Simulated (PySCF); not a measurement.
What ωB97X-D and PBE0 cost for C7H10OSi

C7H10OSi (SMILES [SiH3]OCc1ccccc1) has 19 atoms, and is taken here as neutral and with spin multiplicity 1. An NMR calculation at the PBE0/pcSseg-1 level (210 basis functions) needed 41 s in PySCF, on 1 thread of an Intel Xeon Platinum 8488C (Sapphire Rapids). Every run below took under five minutes.

Neighbour distances include: Si–O 1.67 Å, C–O 1.40 Å, C–C 1.39 to 1.51 Å, Si–H 1.49 to 1.50 Å. TDDFT calculation with polarisability, run with PySCF 2.14.0 (with in-house routines). Settings: def2-SVPD (267 functions); density fitting; continuum solvent, benzene. ωB97X-D (6 singlets) took 76 s on 1 thread of an Intel Xeon Platinum 8488C (Sapphire Rapids). Result: lowest singlet excitation 5.40 eV, HOMO–LUMO gap 10.17 eV.

The geometry is the same as above. NMR calculation, run with PySCF 2.14.0 (with in-house routines). Settings: pcSseg-1 (210 functions); density fitting; continuum solvent, water. PBE0 took 41 s on 1 thread of an Intel Xeon Platinum 8488C (Sapphire Rapids). Result: mean C shielding 57.6 ppm, mean H shielding 25.04 ppm, HOMO–LUMO gap 6.77 eV.

Times are wall-clock times, each measured once on a host shared with other jobs, which makes it rough. Results belong to these settings; their convergence is not shown here.
